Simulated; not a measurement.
The cost of calculations on BP

The system is a crystal of composition BP. A relaxation of cell and atoms at the r²SCAN+rVV10 level (4 atoms, 8×8×6 k mesh) finished in 3.1 min, on 2 threads of an AMD EPYC 7R43 (Zen 3).

Starting cell: 4 atoms, space group C2/m, edges of 4.432, 4.432 and 4.051 Å, angles of 100°, 100° and 41.7°, 13.00 Å³ per atom. Relaxation of cell and atoms, run with an electronic-structure code. Settings: plane waves to 500 eV with PAW; an 8×8×6 k mesh; no spin polarisation. r²SCAN+rVV10 took 3.1 min on 2 threads of an AMD EPYC 7R43 (Zen 3). Result: relaxed volume 13.73 Å³/atom, gap 0.45 eV.

Starting cell: 8 atoms, space group P1, edges of 4.451, 4.394 and 8.092 Å, angles of 99.6°, 100.1° and 42.2°, 13.07 Å³ per atom. Relaxation of cell and atoms, run with an electronic-structure code. Further output: fields on a grid. Settings: plane waves to 420 eV with PAW; a 6×6×2 k mesh; no spin polarisation. PBEsol took 69 s on 2 threads of an AMD EPYC 7R43 (Zen 3). Result: relaxed volume 13.70 Å³/atom, gap 0.36 eV.

The r²SCAN+rVV10 run was launched with:
    dft run input.yaml --threads 2 --pin off --max-ram 2211MiB --backend cpu --events-out ev --progress --plain --runs-dir out

Times are wall-clock times, each measured once on a host shared with other jobs, which makes it rough. The times of the program are those of a development build of December 2026. Gaps are read on the k mesh, which can miss the band edges. Results belong to these settings; their convergence is not shown here.
